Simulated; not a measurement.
# Ru3 at 8 levels of theory: results, times and hardware

Ru3 has 3 atoms, and is taken here with a charge of −1 and with spin multiplicity 6, which need not be its ground state. A run at the RPA@PBE/def2-TZVPD level (120 basis functions) needed 7.5 s, on 4 threads of an Arm Neoverse V2, building on an earlier run. Every run below took under a minute.

Neighbour distances: Ru–Ru 2.17 to 3.49 Å. Single points, computed with an electronic-structure code. Settings: def2-TZVPD (120 functions); unrestricted; no search from other starts; core potential; started from an earlier run. Each one ran with 4 threads of an Arm Neoverse V2.

| Method | Energy (hartree) | Correlation energy (hartree) | Wall time | Notes |
| --- | --- | --- | --- | --- |
| PBE-D4 | −284.75783 | – | 8.0 s |  |
| B97M-V | −284.60007 | – | 47 s |  |
| r²SCAN-D4 | −284.76004 | – | 23 s |  |
| B3LYP-D4 | −284.71755 | – | 12 s |  |
| CAM-B3LYP-D4 | −284.42389 | – | 13 s |  |
| HSE06-D4 | −284.56202 | – | 11 s |  |
| B2PLYP | −284.20728 | – | 16 s | no frozen orbitals |
| RPA@PBE | −284.06082 | −2.19118 | 7.5 s | no frozen orbitals |

No ratio to PBE-D4 is drawn for the higher levels, because of a start from an earlier run. The highest filled level lies above zero in at least one run, where the extra charge is then held only by the finite basis. ⟨S²⟩ of the unrestricted determinant reaches 10.61, against 8.75 for a pure spin state.

The RPA@PBE run was launched with `dft run in.yaml --threads 4 --pin off --events-out ev --progress --plain --max-ram 3916MiB`.

Each time is the wall time of a single run on a shared host, where other jobs can slow it. The times of the program are those of a development build of December 2026. Results belong to these settings; their convergence is not shown here.
